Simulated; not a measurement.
# What PBE and r²SCAN cost for CsHO

The system is a crystal of composition CsHO. A relaxation of cell and atoms at the r²SCAN level (12 atoms, 4×4×2 k mesh) finished in 18 min, on 1 thread of an Arm Neoverse V2.

Starting cell: 12 atoms, space group P2_12_12_1, edges of 4.413, 4.469 and 13.189 Å, angles of 90°, 21.67 Å³ per atom. Relaxations of cell and atoms, computed with an electronic-structure code. Settings: no spin polarisation.
- PBE (plane waves to 420 eV with PAW; 6×6×2 mesh; also fields on a grid): 12 min on 1 thread of a virtual AMD Turin (Zen 5); relaxed volume 22.32 Å³/atom, gap 2.93 eV
- PBEsol (plane waves to 420 eV with PAW; 6×6×2 mesh; also fields on a grid): 4.0 min on 4 threads of an Arm Neoverse V1; relaxed volume 17.52 Å³/atom, gap 3.92 eV
- r²SCAN (plane waves to 500 eV with PAW; 4×4×2 mesh): 18 min on 1 thread of an Arm Neoverse V2; relaxed volume 18.57 Å³/atom, gap 4.54 eV

No ratio to PBE is drawn for r²SCAN, since the runs differ in hardware and settings.

The r²SCAN run was launched with `dft run input.yaml --threads 1 --pin off --max-ram 3072MiB --backend cpu --events-out ev --progress --plain --runs-dir out`.

Times are wall-clock times, each measured once on a shared host, where other jobs can slow it. The times of the program are those of a development build of December 2026. Gaps are read on the k mesh, which can miss the band edges. The results hold for the settings shown, and need not be converged.
